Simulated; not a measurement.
# How long does CCSD(T) take for SiSbPF?

SiSbPF (SMILES [F][Sb]1[Si-]=[P]1) has 4 atoms, and is taken here with a charge of −1 and with spin multiplicity 1. A run at the CCSD(T)/def2-SVPD level (103 basis functions) took 43 s, on 1 thread of an AMD EPYC (Zen 3). Every run below took under a minute.

Neighbour distances: Sb–P 2.49 Å, Si–Sb 2.61 Å, Sb–F 2.05 Å, Si–P 2.15 Å. Single points, run with an electronic-structure code. Settings: core potential. Each one ran with 1 thread of an AMD EPYC (Zen 3).

| Method | Basis | Energy (hartree) | Correlation energy (hartree) | HOMO–LUMO gap (eV) | Wall time | Notes |
| --- | --- | --- | --- | --- | --- | --- |
| PBE0 | def2-TZVPD (182 functions) | −970.78071 | – | 3.66 | 26 s | also forces |
| MP2 | def2-TZVPPD (192 functions) | −969.36863 | −0.86741 | – | 23 s | 15 frozen orbitals |
| CCSD(T) | def2-SVPD (103 functions) | −968.74891 | −0.59033 | – | 43 s | 15 frozen orbitals |

No ratio to PBE0/def2-TZVPD is drawn for MP2/def2-TZVPPD or CCSD(T)/def2-SVPD, since the runs differ in settings.

Another geometry was used too. Neighbour distances: Sb–P 2.47 Å, Si–Sb 2.61 Å, Sb–F 2.20 Å, Si–P 2.15 Å. Single point, run with an electronic-structure code. Settings: def2-SVPD (103 functions); no search from other starts; core potential. r²SCAN-D4 took 6.0 s on 1 thread of an AMD EPYC (Zen 3). Result: energy −970.77749 hartree, HOMO–LUMO gap 2.45 eV.

The CCSD(T)/def2-SVPD run was launched with `dft run input.yaml --threads 1 --pin off --max-ram 2610MiB --events-out events.jsonl --progress --plain --runs-dir runs`.

Times are wall-clock times, each measured once on a shared host, where other jobs can slow it. The times of the program are those of a development build of December 2026. Unless noted, its times include a search for a lower state from other starts. Results belong to these settings; their convergence is not shown here.
